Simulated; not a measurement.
# How long does r²SCAN take for GaAl3Sb4?

The system is a crystal of composition GaAl3Sb4. A run at the r²SCAN level (8 atoms, 12×12×4 k mesh) took 20 s, on 4 threads of an Intel Xeon 6975P-C (Granite Rapids), building on an earlier run. Every run below took under a minute.

Cell: 8 atoms, space group P3m1, edges of 4.387, 4.387 and 14.449 Å, angles of 90°, 90° and 120°, 30.10 Å³ per atom. Single points, computed with an electronic-structure code. Settings: no spin polarisation. Hardware for each run: 4 threads of an Intel Xeon 6975P-C (Granite Rapids).

| Method | Basis | k mesh | Gap (eV) | Pressure (GPa) | Largest force (eV/Å) | Wall time | Notes |
| --- | --- | --- | --- | --- | --- | --- | --- |
| PBE | PAW, 420 eV | 6×6×2 | 0.39 | 0.0 | 0.007 | 1.9 s | also forces and stress |
| r²SCAN | PAW, 500 eV | 12×12×4 | 0.73 | – | – | 20 s | started from an earlier run; also analysis of states |

No ratio is drawn from the two times, since the runs differ in settings.

The r²SCAN run was launched with `dft run input.yaml --threads 4 --pin off --max-ram 8192MiB --backend cpu --events-out ev --progress --plain --runs-dir out`.

Each time is the wall time of a single run on a shared host, where other jobs can slow it. The program was a development build of December 2026, and later builds may differ in speed. Gaps are read on the k mesh, which can miss the band edges. The results hold for the settings shown, and need not be converged.
